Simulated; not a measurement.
# What PBE0 and CCSD(T) cost for HSeI

HSeI (SMILES [SeH]I) has 3 atoms, and is taken here as neutral and with spin multiplicity 3, which need not be its ground state. A run at the CCSD(T)/def2-TZVPP level (112 basis functions) needed 1.8 min, on 1 thread of an Arm Neoverse N1. Every run below took under five minutes.

Neighbour distances: Se–I 2.88 Å, Se–H 1.47 Å. Single points, run with an electronic-structure code. Settings: unrestricted; core potential. Each one ran with 1 thread of an Arm Neoverse N1.

| Method | Basis | Energy (hartree) | Correlation energy (hartree) | Dipole (D) | Wall time | Notes |
| --- | --- | --- | --- | --- | --- | --- |
| PBE0 | def2-TZVPD (125 functions) | −2699.55154 | – | 1.67 | 22 s | also forces |
| CCSD(T) | def2-TZVPP (112 functions) | −2697.80701 | −0.74729 | – | 1.8 min | 13 frozen orbitals |

No cost ratio is given, since the runs differ in settings.

The CCSD(T)/def2-TZVPP run was launched with `dft run input.yaml --threads 1 --pin off --max-ram 2610MiB --events-out events.jsonl --progress --plain --runs-dir runs`.

Each time is the wall time of a single run on a shared host, where other jobs can slow it. The times of the program are those of a development build of December 2026. Unless noted, its times include a search for a lower state from other starts. Results belong to these settings; their convergence is not shown here.
